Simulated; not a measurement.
# What r²SCAN and PBE0 cost for AlNH4ClF

AlNH4ClF has 8 atoms, and is taken here as neutral and with spin multiplicity 1. A geometry optimisation at the PBE0-D4/6-31G* level (76 basis functions) needed 37 s, on 1 thread of an Arm Neoverse V2. Every run below took under a minute.

Neighbour distances at the start include: Al–Cl 2.10 Å, Al–N 1.76 Å, Al–H 1.57 Å, F–H 0.93 Å. No bond of normal length joins AlNH3Cl and HF, which come within 1.86 Å. Geometry optimisation, computed with an electronic-structure code. Settings: 6-31G* (76 functions). PBE0-D4 took 37 s on 1 thread of an Arm Neoverse V2. Result: energy −859.26998 hartree, dipole 3.79 D.

Neighbour distances at the start include: Al–Cl 2.11 Å, Al–N 1.76 Å, Al–H 1.57 Å, F–H 0.93 Å. No bond of normal length joins AlNH3Cl and HF, which come within 1.86 Å. Geometry optimisation, computed with an electronic-structure code. Settings: def2-SVP (84 functions). r²SCAN-D4 took 52 s on 2 threads of an Arm Neoverse V1. Result: energy −859.27157 hartree, dipole 3.43 D.

The PBE0-D4/6-31G* run was launched with `dft run input.yaml --threads 1 --pin off --max-ram 2048MiB --backend cpu --events-out ev --progress --plain --runs-dir out`.

Each time is the wall time of a single run on a host shared with other jobs, which makes it rough. The times of the program are those of a development build of December 2026. Unless noted, its times include a search for a lower state from other starts. The results hold for the settings shown, and need not be converged.
